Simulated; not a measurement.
# KLuO2: results and run times by method

The system is a crystal of composition KLuO2. A run at the r²SCAN level (4 atoms, 12×12×4 k mesh) took 33 s, on 1 thread of an Arm Neoverse N1.

Starting cell: 4 atoms, space group P-3m1, edges of 4.012, 4.012 and 5.590 Å, angles of 90°, 90° and 120°, 19.48 Å³ per atom. Relaxation of cell and atoms, computed with an electronic-structure code. Settings: plane waves to 420 eV with PAW; a 4×4×3 k mesh; no spin polarisation. PBE took 36 s on 1 thread of an Arm Neoverse N1. Result: relaxed volume 15.90 Å³/atom, gap 3.44 eV.

Another cell: 4 atoms, space group P-3m1, edges of 3.378, 3.378 and 6.439 Å, angles of 90°, 90° and 120°, 15.91 Å³ per atom. Single point with forces and stress, run with an electronic-structure code. Settings: plane waves to 500 eV with PAW; a 12×12×4 k mesh; no spin polarisation. r²SCAN took 33 s on 1 thread of an Arm Neoverse N1. Result: gap 4.00 eV, pressure −3.2 GPa, largest force 0.183 eV/Å.

The r²SCAN run was launched with `dft run input.yaml --threads 1 --pin off --max-ram 2560MiB --backend cpu --events-out ev --progress --plain --runs-dir out`.

Each time is the wall time of a single run on a shared host, where other jobs can slow it. The times of the program are those of a development build of December 2026. Gaps are read on the k mesh, which can miss the band edges. The results hold for the settings shown, and need not be converged.
